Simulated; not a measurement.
The cost of calculations on AlBSiH3SF

AlBSiH3SF (SMILES F[B]1[AlH][SiH2]S1) has 8 atoms, and is taken here as neutral and with spin multiplicity 1. A run at the CCSD(T)/def2-TZVPP level (230 basis functions) took 71 s, on 2 threads of an Intel Xeon Platinum 8488C (Sapphire Rapids). Every run below took under five minutes.

Neighbour distances include: Si–S 2.19 Å, Al–Si 2.45 Å, B–S 1.82 Å, Al–B 2.14 Å. Single points, computed with an electronic-structure code. Each run used 2 threads of an Intel Xeon Platinum 8488C (Sapphire Rapids).

Method     Basis                       Energy (hartree)  Correlation energy (hartree)  HOMO–LUMO gap (eV)  Dipole (D)  Wall time  Notes
BLYP-D4    def2-TZVPP (230 functions)  −1056.76168       –                             2.57                –           2.3 s
revPBE-D4  def2-TZVPP (230 functions)  −1056.56380       –                             2.57                –           2.3 s
B97M-V     def2-TZVPP (230 functions)  −1056.51391       –                             2.81                –           8.0 s
r²SCAN-D4  def2-TZVPP (230 functions)  −1056.63172       –                             2.90                1.87        4.9 s      also forces
BHLYP-D4   def2-TZVPP (230 functions)  −1056.72966       –                             6.23                –           3.7 s
HSE06-D4   def2-TZVPP (230 functions)  −1056.24541       –                             3.62                –           3.9 s
PBE0-D4    def2-TZVPP (230 functions)  −1056.27140       –                             4.38                –           3.6 s
PBE-QIDH   def2-TZVPP (230 functions)  −1055.98505       –                             –                   –           6.5 s      17 frozen orbitals
MP2        def2-QZVPP (414 functions)  −1055.20407       −0.76324                      –                   –           22 s       17 frozen orbitals
RPA@PBE    def2-TZVPP (230 functions)  −1055.53563       −1.19660                      –                   –           5.5 s      17 frozen orbitals
CCSD(T)    def2-TZVPP (230 functions)  −1055.19039       −0.78148                      –                   –           71 s       17 frozen orbitals

On like hardware and at like settings, PBE-QIDH/def2-TZVPP took about 2.8 times as long as BLYP-D4/def2-TZVPP, RPA@PBE/def2-TZVPP about 2.4 times and CCSD(T)/def2-TZVPP about 31 times. No ratio to BLYP-D4/def2-TZVPP is drawn for r²SCAN-D4/def2-TZVPP or MP2/def2-QZVPP, since the runs differ in settings.

The CCSD(T)/def2-TZVPP run was launched with:
    dft run in.yaml --threads 2 --pin off --events-out ev --progress --plain --max-ram 4352MiB

Each time is the wall time of a single run on a host shared with other jobs, which makes it rough. The times of the program are those of a development build of December 2026. Unless noted, its times include a search for a lower state from other starts. Results belong to these settings; their convergence is not shown here.
